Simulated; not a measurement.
# What HF and r²SCAN cost for SnNHOF

SnNHOF has 5 atoms, and is taken here with a charge of +1 and with spin multiplicity 1. A run at the r²SCAN-D4/def2-SVP level (73 basis functions) needed 1.6 s, on 1 thread of an Arm Neoverse V2. Every run below took under ten seconds.

Neighbour distances: Sn–F 2.03 Å, N–O 1.20 Å, N–H 1.06 Å. No bond of normal length joins SnF and NHO, which come within 2.60 Å. Single points, run with an electronic-structure code. Hardware for each run: 1 thread of an Arm Neoverse V2.
- r²SCAN-D4 (def2-SVP, 73 functions; no search from other starts; core potential): 1.6 s; energy −444.17668 hartree
- HF (STO-3G, 43 functions): 0.44 s; energy −6189.22600 hartree

No cost ratio is given, since the runs differ in settings.

The r²SCAN-D4/def2-SVP run was launched with `dft run input.yaml --threads 1 --pin off --max-ram 2610MiB --events-out events.jsonl --progress --plain --runs-dir runs`.

Each time is the wall time of a single run on a shared host, where other jobs can slow it. The program was a development build of December 2026, and later builds may differ in speed. Unless noted, its times include a search for a lower state from other starts. The results hold for the settings shown, and need not be converged.
